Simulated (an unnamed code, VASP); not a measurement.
The cost of calculations on Zn4Ga5Al3O16

The system is a periodic cell of composition Zn4Ga5Al3O16. A run at the HSE06 level (56 atoms, 1×1×1 k mesh) needed 6.2 min in VASP, on one NVIDIA H100 GPU and 1 MPI rank on an AMD EPYC 7R13 (Zen 3).

Cell: 56 atoms, space group P1, edges of 8.248 Å, angles of 90°, 10.02 Å³ per atom. Single points with forces and stress, run with VASP 6.6.1. Settings: plane waves to 520 eV with PAW (Al, Ga_d, O, Zn); a 1×1×1 k mesh; no spin polarisation.

Method  Gap (eV)  Pressure (GPa)  Largest force (eV/Å)  Wall time  Hardware                                             Notes
r²SCAN  3.78      −0.4            0.217                 15 min     1 MPI rank, AMD EPYC 7R13 (Zen 3)
HSE06   5.01      −0.3            0.320                 6.2 min    1 × NVIDIA H100 + 1 MPI rank, AMD EPYC 7R13 (Zen 3)  PRECFOCK = Fast; also fields on a grid

No ratio is drawn from the two times, since the runs differ in hardware and settings. The times of r²SCAN and HSE06 include a first step with PBE, which took 3.9 min and 92 s.

Starting cell: 56 atoms, space group P1, edges of 8.245 Å, angles of 90°, 10.01 Å³ per atom. Relaxation of the atoms and part of the cell, run with the unnamed code. Further output: populations. Settings: plane waves to 420 eV with PAW; a 1×1×1 shifted k mesh; no spin polarisation; symmetry off. PBEsol result: relaxed volume 10.02 Å³/atom, gap 4.14 eV.

Each step of the HSE06 run was launched with:
    mpirun -np 1 vasp_gam > vasp.out

Each time is the wall time of a single run on a shared host, where other jobs can slow it. Other jobs may have used the GPU too. Gaps are read on the k mesh, which can miss the band edges. The 1×1×1 mesh is coarse, and a denser one would cost more. Results belong to these settings; their convergence is not shown here.
